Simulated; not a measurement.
# The cost of calculations on Zr3O6

Zr3O6 has 9 atoms, and is taken here as neutral and with spin multiplicity 5, which need not be its ground state. A run at the MP2/def2-TZVP level (306 basis functions) took 50 s, on 4 threads of an Arm Neoverse V1, building on an earlier run. Every run below took under five minutes.

Neighbour distances: Zr–Zr 3.05 to 3.06 Å, Zr–O 1.95 to 2.32 Å. Single points, computed with an electronic-structure code. Settings: unrestricted; no search from other starts. Each one ran with 4 threads of an Arm Neoverse V1.

| Method | Basis | Energy (hartree) | Correlation energy (hartree) | Wall time | Notes |
| --- | --- | --- | --- | --- | --- |
| PBE-D4 | def2-TZVP (306 functions) | −592.66849 | – | 21 s | core potential; started from an earlier run |
| revPBE-D4 | def2-TZVP (306 functions) | −593.06954 | – | 21 s | core potential; started from an earlier run |
| r²SCAN-D4 | def2-TZVP (306 functions) | −592.94409 | – | 94 s | core potential; started from an earlier run |
| HF | STO-3G (111 functions) | −10953.47861 | – | 15 s |  |
| B3LYP-D4 | def2-TZVP (306 functions) | −593.11643 | – | 70 s | core potential; started from an earlier run |
| PBE0-D4 | def2-TZVP (306 functions) | −592.55013 | – | 71 s | core potential; started from an earlier run |
| MP2 | def2-TZVP (306 functions) | −591.59907 | −2.22090 | 50 s | 6 frozen orbitals; core potential; started from an earlier run |

No ratio to PBE-D4/def2-TZVP is drawn for the higher levels, because of a start from an earlier run.

The MP2/def2-TZVP run was launched with `dft run in.yaml --threads 4 --pin off --events-out ev --progress --plain --max-ram 6963MiB`.

Each time is the wall time of a single run on a shared host, where other jobs can slow it. The program was a development build of December 2026, and later builds may differ in speed. The results hold for the settings shown, and need not be converged.
